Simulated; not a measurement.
# The cost of calculations on MoNH2O3

MoNH2O3 has 7 atoms, and is taken here with a charge of −1 and with spin multiplicity 1. A run at the CCSD(T)/def2-SVPD level (139 basis functions) took 38 s, on 4 threads of an Arm Neoverse V2, building on an earlier run.

Neighbour distances: Mo–O 1.74 Å, Mo–N 2.01 Å, N–H 1.02 Å. Single points, run with an electronic-structure code. Settings: no search from other starts; core potential; started from an earlier run. Each run used 4 threads of an Arm Neoverse V2.

| Method | Basis | Energy (hartree) | Correlation energy (hartree) | HOMO–LUMO gap (eV) | Wall time | Notes |
| --- | --- | --- | --- | --- | --- | --- |
| PBE-D4 | def2-TZVPD (215 functions) | −349.98059 | – | 4.25 | 2.0 s |  |
| revPBE-D4 | def2-TZVPD (215 functions) | −350.22520 | – | 4.17 | 2.1 s |  |
| B97M-V | def2-TZVPD (215 functions) | −350.13718 | – | 4.72 | 8.5 s |  |
| r²SCAN-D4 | def2-TZVPD (215 functions) | −350.12649 | – | 4.68 | 4.0 s |  |
| HF | def2-TZVPD (215 functions) | −347.96698 | – | 11.25 | 2.7 s |  |
| HSE06-D4 | def2-TZVPD (215 functions) | −349.87282 | – | 5.58 | 3.9 s |  |
| LC-ωPBE | def2-TZVPD (215 functions) | −350.02422 | – | 10.29 | 3.5 s |  |
| ωB97X-V | def2-TZVPD (215 functions) | −350.04823 | – | 9.91 | 8.5 s |  |
| MP2 | def2-TZVPD (215 functions) | −349.48286 | −1.51587 | – | 3.4 s | 4 frozen orbitals |
| RPA@PBE | def2-TZVPD (215 functions) | −349.97806 | −2.10294 | – | 6.0 s | 4 frozen orbitals |
| CCSD(T) | def2-SVPD (139 functions) | −348.88783 | −1.27491 | – | 38 s | 4 frozen orbitals |

No ratio to PBE-D4/def2-TZVPD is drawn for the higher levels, because of different settings or a start from an earlier run.

The CCSD(T)/def2-SVPD run was launched with `dft run in.yaml --threads 4 --pin off --events-out ev --progress --plain --max-ram 3916MiB`.

Each time is the wall time of a single run on a host shared with other jobs, which makes it rough. The times of the program are those of a development build of December 2026. The results hold for the settings shown, and need not be converged.
